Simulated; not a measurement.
AlPN at 13 levels of theory: results, times and hardware

AlPN has 3 atoms, and is taken here with a charge of +1 and with spin multiplicity 5, which need not be its ground state. A run at the B2PLYP/def2-QZVPP level (197 basis functions) took 60 s, on 1 thread of an Arm Neoverse V2.

Neighbour distances: Al–P 2.36 Å, P–N 1.69 Å, Al–N 1.76 Å. Single points, computed with an electronic-structure code.

Method                Basis                       Energy (hartree)  Correlation energy (hartree)  Wall time  Hardware                   Notes
BLYP                  def2-QZVPP (197 functions)  −638.13104        –                             31 s       1 thread, Arm Neoverse V2  unrestricted
PBE                   def2-QZVPP (197 functions)  −637.77539        –                             24 s       1 thread, Arm Neoverse V2  unrestricted
B97M-V                def2-QZVPP (197 functions)  −637.96379        –                             90 s       1 thread, Arm Neoverse V2  unrestricted
r²SCAN                def2-QZVPP (197 functions)  −638.04906        –                             65 s       1 thread, Arm Neoverse V2  unrestricted
HF                    def2-QZVPP (197 functions)  −636.78494        –                             35 s       1 thread, Arm Neoverse V2  unrestricted
B3LYP                 def2-QZVPP (197 functions)  −638.15786        –                             74 s       1 thread, Arm Neoverse V2  unrestricted
PBE0                  def2-QZVPP (197 functions)  −637.81899        –                             44 s       1 thread, Arm Neoverse V2  unrestricted
ωB97M-V               def2-QZVPP (197 functions)  −638.06970        –                             2.6 min    1 thread, Arm Neoverse V2  unrestricted
B2PLYP                def2-QZVPP (197 functions)  −637.84870        –                             60 s       1 thread, Arm Neoverse V2  11 frozen orbitals; unrestricted
MP2                   6-31G (35 functions)        −636.73909        −0.14353                      0.99 s     1 thread, Arm Neoverse V1  no frozen orbitals; unrestricted; density fitting; also forces
RPA@PBE               cc-pVDZ (50 functions)      −637.11533        −0.44117                      7.5 s      1 thread, Arm Neoverse V1  11 frozen orbitals; unrestricted
FIC-NEVPT4(SD)(10,8)  STO-3G (23 functions)       −629.50253        –                             3.3 s      1 thread, Arm Neoverse V1  frozen core; restricted open-shell
CCSD(T)               6-31G (35 functions)        −636.75728        −0.16168                      3.0 s      1 thread, Arm Neoverse V1  11 frozen orbitals; unrestricted

No ratio to PBE/def2-QZVPP is drawn for the higher levels, because of different hardware or settings or searches for a lower state.

The B2PLYP/def2-QZVPP run was launched with:
    dft run in.yaml --threads 1 --pin off --events-out ev --progress --plain --max-ram 2393MiB

Times are wall-clock times, each measured once on a shared host, where other jobs can slow it. The program was a development build of December 2026, and later builds may differ in speed. Unless noted, its times include a search for a lower state from other starts. The results hold for the settings shown, and need not be converged.
